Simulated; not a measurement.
# Si2NH3Cl2F2 at 2 levels of theory: results, times and hardware

Si2NH3Cl2F2 has 10 atoms, and is taken here as neutral and with spin multiplicity 1. A run at the r²SCAN-D4/def2-SVP level (129 basis functions) took 4.2 s, on 2 threads of an AMD EPYC (Zen 3). Every run below took under ten seconds.

Neighbour distances include: Si–Cl 1.97 to 2.09 Å, Si–F 1.59 to 1.61 Å, Si–N 1.69 Å, Si–H 1.48 Å. No bond of normal length joins SiHCl and SiNH2ClF2, which come within 2.42 Å. Single points, computed with an electronic-structure code. Each one ran with 2 threads of an AMD EPYC (Zen 3).

| Method | Basis | Energy (hartree) | Wall time | Notes |
| --- | --- | --- | --- | --- |
| r²SCAN-D4 | def2-SVP (129 functions) | −1754.93138 | 4.2 s | no search from other starts |
| HF | STO-3G (54 functions) | −1732.03718 | 0.74 s |  |

No ratio is drawn from the two times, since the runs differ in settings.

The r²SCAN-D4/def2-SVP run was launched with `dft run input.yaml --threads 2 --pin off --max-ram 4350MiB --events-out events.jsonl --progress --plain --runs-dir runs`.

Each time is the wall time of a single run on a shared host, where other jobs can slow it. The times of the program are those of a development build of December 2026. Unless noted, its times include a search for a lower state from other starts. The results hold for the settings shown, and need not be converged.
